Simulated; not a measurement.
# CHF2MgSi at 2 levels of theory: results, times and hardware

CHF2MgSi has 6 atoms, and is taken here with a charge of −1 and with spin multiplicity 1. A run at the r²SCAN-D4/def2-SVPD level (119 basis functions) needed 4.8 s, on 2 threads of an Intel Xeon at 2.5 GHz (Skylake/Cascade Lake).

Neighbour distances: Mg–Si 2.44 Å, Si–C 1.79 Å, C–F 1.39 to 1.44 Å. No bond of normal length joins CF2MgSi and H, which come within 2.37 Å. Single points, computed with an electronic-structure code. Each run used 2 threads of an Intel Xeon at 2.5 GHz (Skylake/Cascade Lake).

| Method | Basis | Energy (hartree) | Wall time | Notes |
| --- | --- | --- | --- | --- |
| r²SCAN-D4 | def2-SVPD (119 functions) | −727.38836 | 4.8 s | no search from other starts |
| HF | STO-3G (34 functions) | −716.32469 | 0.86 s |  |

No ratio is drawn from the two times, since the runs differ in settings.

The r²SCAN-D4/def2-SVPD run was launched with `dft run input.yaml --threads 2 --pin off --max-ram 4350MiB --events-out events.jsonl --progress --plain --runs-dir runs`.

Times are wall-clock times, each measured once on a host shared with other jobs, which makes it rough. The program was a development build of December 2026, and later builds may differ in speed. Unless noted, its times include a search for a lower state from other starts. Results belong to these settings; their convergence is not shown here.
